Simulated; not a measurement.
C2H6AlF: results and run times by method

C2H6AlF (SMILES [CH3][AlH-]1[CH2][F+]1) has 10 atoms, and is taken here as neutral and with spin multiplicity 1. A run at the CCSD(T)/def2-SVP level (90 basis functions) needed 13 s, on 2 threads of an Intel Xeon at 2.5 GHz (Skylake/Cascade Lake).

Neighbour distances include: Al–F 1.98 Å, Al–C 1.96 to 1.97 Å, C–F 1.54 Å, Al–H 1.58 Å. Single points, run with an electronic-structure code. Each one ran with 2 threads of an Intel Xeon at 2.5 GHz (Skylake/Cascade Lake).

Method   Basis                       Energy (hartree)  Correlation energy (hartree)  Wall time  Notes
MP2      def2-TZVPP (219 functions)  −421.33121        −0.68521                      14 s       8 frozen orbitals
CCSD(T)  def2-SVP (90 functions)     −420.94528        −0.59781                      13 s       8 frozen orbitals

No cost ratio is given, since the runs differ in settings.

Another geometry was used too. Neighbour distances include: Al–F 1.91 Å, Al–C 1.98 to 2.00 Å, C–F 1.51 Å, Al–H 1.54 Å. Single point, run with an electronic-structure code. Settings: def2-SVP (90 functions); no search from other starts. r²SCAN-D4 took 3.3 s on 2 threads of an Intel Xeon at 2.5 GHz (Skylake/Cascade Lake). Result: energy −421.73450 hartree.

The CCSD(T)/def2-SVP run was launched with:
    dft run input.yaml --threads 2 --pin off --max-ram 4350MiB --events-out events.jsonl --progress --plain --runs-dir runs

Times are wall-clock times, each measured once on a host shared with other jobs, which makes it rough. The program was a development build of December 2026, and later builds may differ in speed. Unless noted, its times include a search for a lower state from other starts. Results belong to these settings; their convergence is not shown here.
